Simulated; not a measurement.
# CH10O2Si3: results and run times by method

CH10O2Si3 (SMILES CO[SiH2][SiH2][SiH2]O) has 16 atoms, and is taken here as neutral and with spin multiplicity 1. A run at the CCSD(T)/def2-SVP level (146 basis functions) took 40 s, on 2 threads of an Arm Neoverse V2. Every run below took under a minute.

Neighbour distances include: Si–Si 2.35 to 2.36 Å, Si–O 1.66 to 1.70 Å, C–O 1.42 Å, Si–H 1.49 to 1.50 Å. Single points, run with an electronic-structure code. Each one ran with 2 threads of an Arm Neoverse V2.

| Method | Basis | Energy (hartree) | Correlation energy (hartree) | Wall time | Notes |
| --- | --- | --- | --- | --- | --- |
| MP2 | def2-TZVPP (359 functions) | −1061.43265 | −1.03020 | 17 s | 18 frozen orbitals |
| CCSD(T) | def2-SVP (146 functions) | −1060.77031 | −0.91640 | 40 s | 18 frozen orbitals |

No cost ratio is given, since the runs differ in settings.

Another geometry was used too. Neighbour distances include: Si–Si 2.30 Å, Si–O 1.63 to 1.64 Å, C–O 1.39 Å, Si–H 1.47 to 1.48 Å. Single point, run with an electronic-structure code. Settings: def2-SVP (146 functions); no search from other starts. r²SCAN-D4 took 3.6 s on 2 threads of an Arm Neoverse V2. Result: energy −1062.48608 hartree, HOMO–LUMO gap 5.90 eV.

The CCSD(T)/def2-SVP run was launched with `dft run input.yaml --threads 2 --pin off --max-ram 5220MiB --events-out events.jsonl --progress --plain --runs-dir runs`.

Each time is the wall time of a single run on a host shared with other jobs, which makes it rough. The program was a development build of December 2026, and later builds may differ in speed. Unless noted, its times include a search for a lower state from other starts. The results hold for the settings shown, and need not be converged.
